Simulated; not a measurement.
# The cost of calculations on CH3F3Ge

CH3F3Ge has 8 atoms, and is taken here as neutral and with spin multiplicity 3, which need not be its ground state. A run at the PBE0-D4/def2-TZVP level (190 basis functions) needed 5.0 s, on 4 threads of an Arm Neoverse V1. Every run below took under ten seconds.

Neighbour distances: Ge–F 1.72 Å, Ge–C 1.91 Å, C–H 1.10 Å. Single points, run with an electronic-structure code. Settings: def2-TZVP (190 functions); unrestricted; no search from other starts. Each one ran with 4 threads of an Arm Neoverse V1.

| Method | Energy (hartree) | Wall time | Notes |
| --- | --- | --- | --- |
| PBE-D4 | −2415.81328 | 3.3 s | started from an earlier run |
| r²SCAN-D4 | −2416.29654 | 7.0 s | started from an earlier run |
| PBE0-D4 | −2415.84516 | 5.0 s |  |

No ratio to PBE-D4 is drawn for r²SCAN-D4 or PBE0-D4, because of different settings or a start from an earlier run.

The PBE0-D4 run was launched with `dft run in.yaml --threads 4 --pin off --events-out ev --progress --plain --max-ram 3916MiB`.

Each time is the wall time of a single run on a shared host, where other jobs can slow it. The times of the program are those of a development build of December 2026. Results belong to these settings; their convergence is not shown here.
